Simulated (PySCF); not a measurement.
# What KT2 and B3LYP cost for C5H3FN3

C5H3FN3 (SMILES N#CC[N+]#CC(F)C#N) has 12 atoms, and is taken here with a charge of +1 and with spin multiplicity 1. An NMR calculation at the B3LYP level (243 basis functions) took 60 s in PySCF, on 1 thread of an Arm Neoverse N1. Every run below took under five minutes.

Neighbour distances: C–F 1.36 Å, C–N 1.14 to 1.38 Å, C–C 1.44 to 1.48 Å, C–H 1.10 to 1.11 Å. NMR calculations, run with PySCF 2.14.0 (with in-house routines). Settings: density fitting. Each one ran with 1 thread of an Arm Neoverse N1.

| Method | Basis | Mean C shielding (ppm) | Mean H shielding (ppm) | HOMO–LUMO gap (eV) | Wall time | Notes |
| --- | --- | --- | --- | --- | --- | --- |
| KT2 | STO-3G (48 functions) | 171.1 | 26.85 | 3.93 | 6.6 s | continuum solvent, cyclohexane |
| B3LYP | Sadlej pVTZ (243 functions) | 114.4 | 25.97 | 5.80 | 60 s |  |
| PBE0 | 6-31G* (132 functions) | 120.7 | 26.62 | 6.33 | 19 s |  |

No ratio to KT2/STO-3G is drawn for B3LYP or PBE0/6-31G*, since the runs differ in settings.

Each time is the wall time of a single run on a shared host, where other jobs can slow it. The results hold for the settings shown, and need not be converged.
